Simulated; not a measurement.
# What PBE and CCSD(T) cost for PHS

PHS has 3 atoms, and is taken here with a charge of +1 and with spin multiplicity 2. A run at the CCSD(T)/def2-QZVPP level (170 basis functions) finished in 23 s, on 4 threads of an Arm Neoverse V1. Every run below took under a minute.

Neighbour distances: P–S 1.96 Å, S–H 1.37 Å. Single points, computed with an electronic-structure code. Settings: unrestricted.

| Method | Basis | Energy (hartree) | Correlation energy (hartree) | Wall time | Hardware | Notes |
| --- | --- | --- | --- | --- | --- | --- |
| PBE | cc-pVDZ (41 functions) | −739.46887 | – | 1.8 s | 1 thread, Arm Neoverse V1 |  |
| r²SCAN | cc-pVDZ (41 functions) | −739.73859 | – | 2.7 s | 1 thread, Arm Neoverse V1 |  |
| HF | cc-pVDZ (41 functions) | −738.53789 | – | 0.75 s | 1 thread, Arm Neoverse V1 |  |
| B3LYP | cc-pVDZ (41 functions) | −739.82944 | – | 1.6 s | 1 thread, Arm Neoverse V1 |  |
| PBE0 | cc-pVDZ (41 functions) | −739.52458 | – | 1.7 s | 1 thread, Arm Neoverse V1 |  |
| ωB97M-V | cc-pVDZ (41 functions) | −739.75113 | – | 7.0 s | 1 thread, Arm Neoverse V1 |  |
| B2PLYP | cc-pVDZ (41 functions) | −739.52749 | – | 2.2 s | 1 thread, Arm Neoverse V1 | 10 frozen orbitals |
| RPA@PBE | cc-pVDZ (41 functions) | −738.90514 | −0.39071 | 3.5 s | 1 thread, Arm Neoverse V1 | 10 frozen orbitals |
| CCSD(T) | cc-pVDZ (41 functions) | −738.79447 | −0.25658 | 2.4 s | 1 thread, Arm Neoverse V1 | 10 frozen orbitals |
| CCSD(T) | def2-TZVPP (98 functions) | −738.88524 | −0.32400 | 5.5 s | 1 × NVIDIA H100 + 2 threads, AMD EPYC 7R13 (Zen 3) | 10 frozen orbitals |
| CCSD(T) | def2-QZVPP (170 functions) | −738.92750 | −0.34516 | 23 s | 4 threads, Arm Neoverse V1 | 10 frozen orbitals |
| CCSDT(Q) | cc-pVDZ (41 functions) | −738.79721 | −0.25931 | 15 s | 1 thread, Arm Neoverse V1 | 10 frozen orbitals |

No ratio to PBE/cc-pVDZ is drawn for the higher levels, because of different hardware or settings or searches for a lower state. ⟨S²⟩ of the unrestricted determinant reaches 0.95, against 0.75 for a pure spin state. CCSDT(Q)/cc-pVDZ lies 2.74 millihartree below CCSD(T)/cc-pVDZ. The T1 diagnostic reaches 0.048, so coupled cluster is less dependable here than usual.

The CCSD(T)/def2-QZVPP run was launched with `dft run in.yaml --threads 4 --pin off --events-out ev --progress --plain --max-ram 9574MiB`.

Times are wall-clock times, each measured once on a shared host, where other jobs can slow it. Other jobs may have used the GPU too. The program was a development build of December 2026, and later builds may differ in speed. Unless noted, its times include a search for a lower state from other starts. The results hold for the settings shown, and need not be converged.
